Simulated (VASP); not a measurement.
# The cost of calculations on AlH3

The system is a crystal of composition AlH3. A run at the r²SCAN level (16 atoms, 6×6×6 k mesh) finished in 5.9 min in VASP, with 1 MPI rank on an Intel Xeon 6975P-C (Granite Rapids). Every run below took under ten minutes.

Cell: 16 atoms, space group Fd-3m, edges of 6.349 Å, angles of 60°, 11.31 Å³ per atom. Single points with forces, stress and field gradients, computed with VASP 6.6.1. Settings: plane waves to 520 eV with PAW (Al, H); a 6×6×6 k mesh; no spin polarisation. Each run used 1 MPI rank on an Intel Xeon 6975P-C (Granite Rapids).

| Method | Gap (eV) | Pressure (GPa) | Largest force (eV/Å) | Wall time |
| --- | --- | --- | --- | --- |
| PBE | 3.23 | 1.5 | 0.081 | 2.1 min |
| r²SCAN | 3.86 | −0.1 | 0.016 | 5.9 min |

At the same numerical settings on the same kind of machine, r²SCAN took about 2.8 times as long as PBE. The gap is 0.63 eV wider with r²SCAN than with PBE. The time of r²SCAN includes a first step with PBE, which took 90 s.

Each step of the r²SCAN run was launched with `mpirun -np 1 vasp_std > vasp.out`.

Times are wall-clock times, each measured once on a host shared with other jobs, which makes it rough. Gaps are read on the k mesh, which can miss the band edges. Results belong to these settings; their convergence is not shown here.
